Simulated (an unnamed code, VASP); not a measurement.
# Timings for LuAuSb: PBE and r²SCAN

The system is a crystal of composition LuAuSb. A run at the r²SCAN level (6 atoms, 9×9×4 k mesh) took 33 min in VASP, with 1 MPI rank on an AMD EPYC (Zen 5).

Starting cell: 6 atoms, space group P6_3/mmc, edges of 4.798, 4.798 and 6.952 Å, angles of 90°, 90° and 120°, 23.10 Å³ per atom. Relaxation of cell and atoms, computed with the unnamed code. Further output: fields on a grid. Settings: plane waves to 420 eV with PAW; a 9×9×6 k mesh; no spin polarisation; PBE. Result: relaxed volume 23.05 Å³/atom, no gap.

Another cell: 6 atoms, space group P6_3/mmc, edges of 4.449, 4.449 and 8.087 Å, angles of 90°, 90° and 60°, 23.11 Å³ per atom. Single point with forces and stress, run with VASP 6.6.1. Settings: plane waves to 520 eV with PAW (Au, Lu, Sb); a 9×9×4 k mesh; no spin polarisation. r²SCAN took 33 min with 1 MPI rank on an AMD EPYC (Zen 5). Result: no gap, pressure 2.6 GPa.

The time of r²SCAN includes a first step with PBE, which took 6.4 min.

Each step of the r²SCAN run was launched with `mpirun -np 1 vasp_std > vasp.out`.

Times are wall-clock times, each measured once on a shared host, where other jobs can slow it. The results hold for the settings shown, and need not be converged.
